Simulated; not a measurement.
# CH6OSeSi at 2 levels of theory: results, times and hardware

CH6OSeSi (SMILES CO[SiH2][SeH]) has 10 atoms, and is taken here as neutral and with spin multiplicity 3, which need not be its ground state. A run at the B3LYP/6-31G* level (96 basis functions) finished in 37 s, on 1 thread of an Arm Neoverse V2. Every run below took under a minute.

Neighbour distances include: Si–Se 2.26 Å, Si–O 1.64 Å, C–O 1.41 Å, Se–H 1.47 Å. Single points, computed with an electronic-structure code. Settings: unrestricted. Each one ran with 1 thread of an Arm Neoverse V2.
- HF (STO-3G, 43 functions): 1.4 s; energy −2773.67376 hartree
- B3LYP (6-31G*, 96 functions): 37 s; energy −2807.57414 hartree

No cost ratio is given, since the runs differ in settings.

The B3LYP/6-31G* run was launched with `dft run run.yaml --threads 1 --pin off --max-ram 2610MiB --events-out events.jsonl --progress --plain --runs-dir runs`.

Each time is the wall time of a single run on a shared host, where other jobs can slow it. The times of the program are those of a development build of December 2026. Unless noted, its times include a search for a lower state from other starts. The results hold for the settings shown, and need not be converged.
